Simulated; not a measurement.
What HF and r²SCAN cost for C3H8S2Si2

C3H8S2Si2 (SMILES C=CS[SiH]1C[SiH2]S1) has 15 atoms, and is taken here as neutral and with spin multiplicity 1. A run at the r²SCAN-D4/def2-SVP level (154 basis functions) took 2.3 s, on 4 threads of an Arm Neoverse V1.

Neighbour distances include: Si–S 2.15 to 2.17 Å, C–S 1.77 Å, Si–C 1.90 to 1.91 Å, C–C 1.32 Å. Single points, run with an electronic-structure code. Each run used 4 threads of an Arm Neoverse V1.

Method     Basis                     Energy (hartree)  Wall time  Notes
r²SCAN-D4  def2-SVP (154 functions)  −1493.86989       2.3 s      no search from other starts
HF         STO-3G (59 functions)     −1474.48660       0.26 s

No cost ratio is given, since the runs differ in settings.

The r²SCAN-D4/def2-SVP run was launched with:
    dft run input.yaml --threads 4 --pin off --max-ram 7830MiB --events-out events.jsonl --progress --plain --runs-dir runs

Times are wall-clock times, each measured once on a shared host, where other jobs can slow it. The times of the program are those of a development build of December 2026. Unless noted, its times include a search for a lower state from other starts. The results hold for the settings shown, and need not be converged.
